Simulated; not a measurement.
# LuRh3B: results and run times by method

The system is a crystal of composition LuRh3B. A run at the r²SCAN level (5 atoms, 10×10×10 k mesh) finished in 53 s, on 1 thread of an Intel Xeon Platinum 8559C (Emerald Rapids). Every run below took under five minutes.

Starting cell: 5 atoms, space group I4mm, edges of 5.376 Å, angles of 137.5°, 137.5° and 61.6°, 14.00 Å³ per atom. Relaxation of cell and atoms, computed with an electronic-structure code. Settings: plane waves to 420 eV with PAW; a 6×6×6 k mesh; no spin polarisation. PBE took 71 s on 1 thread of an Intel Xeon Platinum 8559C (Emerald Rapids). Result: relaxed volume 14.73 Å³/atom, no gap.

Another cell: 5 atoms, space group I4mm, edges of 5.235 Å, angles of 133.8°, 133.8° and 67.5°, 14.71 Å³ per atom. Single point with forces and stress, computed with an electronic-structure code. Settings: plane waves to 500 eV with PAW; a 10×10×10 k mesh; no spin polarisation. r²SCAN took 53 s on 1 thread of an Intel Xeon Platinum 8559C (Emerald Rapids). Result: no gap, pressure −4.0 GPa, largest force 0.136 eV/Å.

The r²SCAN run was launched with `dft run input.yaml --threads 1 --pin off --max-ram 2560MiB --backend cpu --events-out ev --progress --plain --runs-dir out`.

Each time is the wall time of a single run on a shared host, where other jobs can slow it. The times of the program are those of a development build of December 2026. Results belong to these settings; their convergence is not shown here.
